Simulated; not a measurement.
# What PBE and CCSD(T) cost for SiHCl3

SiHCl3 has 5 atoms, and is taken here with a charge of +1 and with spin multiplicity 2. A run at the CCSD(T)/def2-TZVPP level (182 basis functions) took 3.7 min, on 2 threads of an Arm Neoverse V1, building on an earlier run.

Neighbour distances: Si–Cl 1.98 to 2.11 Å, Si–H 1.47 Å. Single points, computed with an electronic-structure code. Settings: def2-SVP (77 functions); unrestricted. Each run used 1 thread of an Arm Neoverse V2.

| Method | Energy (hartree) | Correlation energy (hartree) | Wall time | Notes |
| --- | --- | --- | --- | --- |
| PBE | −1669.19974 | – | 5.7 s |  |
| SVWN5 | −1664.30607 | – | 3.3 s |  |
| r²SCAN | −1669.79916 | – | 14 s |  |
| HF | −1667.23613 | – | 3.6 s |  |
| B3LYP | −1669.96464 | – | 4.5 s |  |
| PBE0-D4 | −1669.33735 | – | 5.7 s |  |
| ωB97M-V | −1669.82480 | – | 23 s |  |
| B2PLYP | −1669.33762 | – | 5.7 s | 20 frozen orbitals |
| MP2 | −1667.71837 | −0.48224 | 3.6 s | 20 frozen orbitals |
| RPA@PBE | −1668.00983 | −0.81624 | 9.0 s | 20 frozen orbitals |

No ratio to PBE is drawn for the higher levels, because of searches for a lower state.

Another geometry was used too. Neighbour distances: Si–Cl 2.05 Å, Si–H 1.47 Å. Single points, run with an electronic-structure code. Settings: unrestricted; no search from other starts; started from an earlier run. Hardware for each run: 2 threads of an Arm Neoverse V1.

| Method | Basis | Energy (hartree) | Correlation energy (hartree) | Wall time | Notes |
| --- | --- | --- | --- | --- | --- |
| PBE-D4 | def2-TZVP (154 functions) | −1669.79312 | – | 8.0 s |  |
| CCSD(T) | def2-TZVPP (182 functions) | −1668.55333 | −0.74540 | 3.7 min | 20 frozen orbitals |

No ratio is drawn from the two times, since the runs differ in settings. The T1 diagnostic reaches 0.065, so coupled cluster is less dependable here than usual.

The CCSD(T)/def2-TZVPP run was launched with `dft run in.yaml --threads 2 --pin off --events-out ev --progress --plain --max-ram 4352MiB`.

Times are wall-clock times, each measured once on a host shared with other jobs, which makes it rough. The program was a development build of December 2026, and later builds may differ in speed. Unless noted, its times include a search for a lower state from other starts. Results belong to these settings; their convergence is not shown here.
